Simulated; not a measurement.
# The cost of calculations on C4H3ClF2O

C4H3ClF2O (SMILES FC1=C(Cl)COC1F) has 11 atoms, and is taken here as neutral and with spin multiplicity 1. A run at the r²SCAN-D4/def2-SVP level (131 basis functions) took 2.0 s, on 4 threads of an Arm Neoverse V1. Every run below took under ten seconds.

Neighbour distances include: C–Cl 1.70 Å, C–F 1.33 to 1.39 Å, C–O 1.37 to 1.43 Å, C–C 1.33 to 1.51 Å. Single points, computed with an electronic-structure code. Each one ran with 4 threads of an Arm Neoverse V1.
- r²SCAN-D4 (def2-SVP, 131 functions; no search from other starts): 2.0 s; energy −888.58843 hartree
- HF (STO-3G, 47 functions): 0.20 s; energy −875.83413 hartree

No cost ratio is given, since the runs differ in settings.

The r²SCAN-D4/def2-SVP run was launched with `dft run input.yaml --threads 4 --pin off --max-ram 7830MiB --events-out events.jsonl --progress --plain --runs-dir runs`.

Each time is the wall time of a single run on a host shared with other jobs, which makes it rough. The program was a development build of December 2026, and later builds may differ in speed. Unless noted, its times include a search for a lower state from other starts. The results hold for the settings shown, and need not be converged.
